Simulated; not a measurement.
YbGaAl at 3 levels of theory: results, times and hardware

The system is a crystal of composition YbGaAl. A relaxation of cell and atoms at the r²SCAN level (6 atoms, 9×9×4 k mesh) finished in 28 s, on 8 threads of an Arm Neoverse V1.

Starting cell: 6 atoms, space group P6_3/mmc, edges of 4.571, 4.571 and 7.176 Å, angles of 90°, 90° and 120°, 21.64 Å³ per atom. Relaxations of cell and atoms, run with an electronic-structure code. Further output: fields on a grid. Settings: a 9×9×4 k mesh; no spin polarisation.

Method  Basis        Relaxed volume (Å³/atom)  Gap (eV)  Wall time  Hardware
PBE     PAW, 420 eV  20.81                     none      12 s       8 threads, Arm Neoverse V2
PBEsol  PAW, 420 eV  19.75                     none      12 s       8 threads, Arm Neoverse V2
r²SCAN  PAW, 500 eV  20.37                     none      28 s       8 threads, Arm Neoverse V1

No ratio to PBE is drawn for r²SCAN, since the runs differ in hardware and settings.

The r²SCAN run was launched with:
    dft run input.yaml --threads 8 --pin off --max-ram 14336MiB --backend cpu --events-out ev --progress --plain --runs-dir out

Each time is the wall time of a single run on a shared host, where other jobs can slow it. The program was a development build of December 2026, and later builds may differ in speed. The results hold for the settings shown, and need not be converged.
